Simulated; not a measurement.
# GeSi2H4F at 3 levels of theory: results, times and hardware

GeSi2H4F (SMILES F[SiH]1[SiH2][GeH]1) has 8 atoms, and is taken here as neutral and with spin multiplicity 2. A run at the CCSD(T)/def2-SVP level (102 basis functions) needed 24 s, on 2 threads of an Intel Xeon Platinum 8259CL (Cascade Lake). Every run below took under a minute.

Neighbour distances include: Ge–Si 2.42 to 2.46 Å, Si–Si 2.49 Å, Si–F 1.65 Å, Ge–H 1.62 Å. Single points, run with an electronic-structure code. Settings: unrestricted. Hardware for each run: 2 threads of an Intel Xeon Platinum 8259CL (Cascade Lake).

| Method | Basis | Energy (hartree) | Correlation energy (hartree) | Wall time | Notes |
| --- | --- | --- | --- | --- | --- |
| MP2 | def2-TZVPP (219 functions) | −2755.78144 | −0.72726 | 15 s | 20 frozen orbitals |
| CCSD(T) | def2-SVP (102 functions) | −2755.09843 | −0.64904 | 24 s | 20 frozen orbitals |

No cost ratio is given, since the runs differ in settings.

Another geometry was used too. Neighbour distances include: Ge–Si 2.37 to 2.39 Å, Si–Si 2.55 Å, Si–F 1.64 Å, Ge–H 1.61 Å. Single point, run with an electronic-structure code. Settings: def2-SVP (102 functions); unrestricted; no search from other starts. r²SCAN-D4 took 3.6 s on 2 threads of an Intel Xeon Platinum 8259CL (Cascade Lake). Result: energy −2757.59757 hartree.

The CCSD(T)/def2-SVP run was launched with `dft run input.yaml --threads 2 --pin off --max-ram 4350MiB --events-out events.jsonl --progress --plain --runs-dir runs`.

Times are wall-clock times, each measured once on a host shared with other jobs, which makes it rough. The times of the program are those of a development build of December 2026. Unless noted, its times include a search for a lower state from other starts. Results belong to these settings; their convergence is not shown here.
